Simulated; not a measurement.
# What PBE and CCSD(T) cost for CH4SSn

CH4SSn has 7 atoms, and is taken here as neutral and with spin multiplicity 1. A run at the CCSD(T)/def2-TZVPP level (179 basis functions) needed 93 s, on 2 threads of an Arm Neoverse V1.

Neighbour distances include: Sn–S 2.71 Å, Sn–C 2.20 Å, C–S 1.62 Å, Sn–H 1.78 Å. No bond of normal length joins CH2SSn and H2, which come within 3.42 Å. Single points, computed with an electronic-structure code. Settings: def2-TZVPP (179 functions); core potential. Hardware for each run: 2 threads of an Arm Neoverse V1.

| Method | Energy (hartree) | Correlation energy (hartree) | HOMO–LUMO gap (eV) | Wall time | Notes |
| --- | --- | --- | --- | --- | --- |
| PBE-D4 | −652.73013 | – | – | 2.8 s |  |
| r²SCAN-D4 | −652.97998 | – | – | 6.0 s |  |
| B3LYP-D4 | −653.06055 | – | – | 3.6 s |  |
| PBE0-D4 | −652.76739 | – | 3.83 | 4.6 s |  |
| ωB97M-V | −652.85085 | – | – | 14 s |  |
| CCSD(T) | −651.74649 | −0.73123 | – | 93 s | 10 frozen orbitals |

At the same numerical settings on the same kind of machine, r²SCAN-D4 took about 2.1 times as long as PBE-D4, ωB97M-V about 5.0 times and CCSD(T) about 33 times.

The CCSD(T) run was launched with `dft run in.yaml --threads 2 --pin off --events-out ev --progress --plain --max-ram 4352MiB`.

Times are wall-clock times, each measured once on a host shared with other jobs, which makes it rough. The times of the program are those of a development build of December 2026. Unless noted, its times include a search for a lower state from other starts. Results belong to these settings; their convergence is not shown here.
